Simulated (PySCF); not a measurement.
# The cost of calculations on BHBrF

BHBrF (SMILES FBBr) has 4 atoms, and is taken here as neutral and with spin multiplicity 1. A run at the PBE0-D3(BJ)/def2-TZVP level (116 basis functions) finished in 1.2 s in PySCF, on 1 thread of an AMD EPYC 9R14 (Zen 4).

Neighbour distances: B–Br 1.90 Å, B–F 1.31 Å, B–H 1.20 Å. Single points, run with PySCF 2.14.0 (with in-house routines). Settings: density fitting. Each one ran with 1 thread of an AMD EPYC 9R14 (Zen 4).
- M06-L (aug-cc-pVDZ, 91 functions): 3.7 s; energy −2699.40011 hartree, HOMO–LUMO gap 5.81 eV, dipole 0.58 D
- M06 (def2-TZVP, 116 functions): 2.4 s; energy −2699.44627 hartree, HOMO–LUMO gap 7.48 eV, dipole 0.57 D
- PBE0-D3(BJ) (def2-TZVP, 116 functions): 1.2 s; energy −2699.15842 hartree, HOMO–LUMO gap 7.51 eV, dipole 0.68 D

No ratio to M06-L/aug-cc-pVDZ is drawn for M06/def2-TZVP or PBE0-D3(BJ)/def2-TZVP, since the runs differ in settings.

Each time is the wall time of a single run on a host shared with other jobs, which makes it rough. Results belong to these settings; their convergence is not shown here.
